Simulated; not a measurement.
# How long does r²SCAN take for KNa4Cl5?

The system is a crystal of composition KNa4Cl5. A relaxation of cell and atoms at the r²SCAN+rVV10 level (10 atoms, 6×6×6 k mesh) took 2.8 min, on 4 threads of an Arm Neoverse V1. Every run below took under five minutes.

Starting cell: 10 atoms, space group R3m, edges of 18.664 Å, angles of 13.7°, 31.64 Å³ per atom. Relaxation of cell and atoms, run with an electronic-structure code. Further output: fields on a grid. Settings: plane waves to 500 eV with PAW; a 6×6×6 k mesh; no spin polarisation. r²SCAN+rVV10 took 2.8 min on 4 threads of an Arm Neoverse V1. Result: relaxed volume 31.16 Å³/atom, gap 4.93 eV.

Starting cell: 10 atoms, space group R3m, edges of 16.659 Å, angles of 14°, 23.50 Å³ per atom. Relaxation of cell and atoms, computed with an electronic-structure code. Settings: plane waves to 420 eV with PAW; a 6×6×6 k mesh; no spin polarisation. PBEsol took 94 s on 4 threads of an Arm Neoverse V1. Result: relaxed volume 31.64 Å³/atom, gap 4.52 eV.

The r²SCAN+rVV10 run was launched with `dft run input.yaml --threads 4 --pin off --max-ram 4608MiB --backend cpu --events-out ev --progress --plain --runs-dir out`.

Each time is the wall time of a single run on a host shared with other jobs, which makes it rough. The program was a development build of December 2026, and later builds may differ in speed. Gaps are read on the k mesh, which can miss the band edges. Results belong to these settings; their convergence is not shown here.
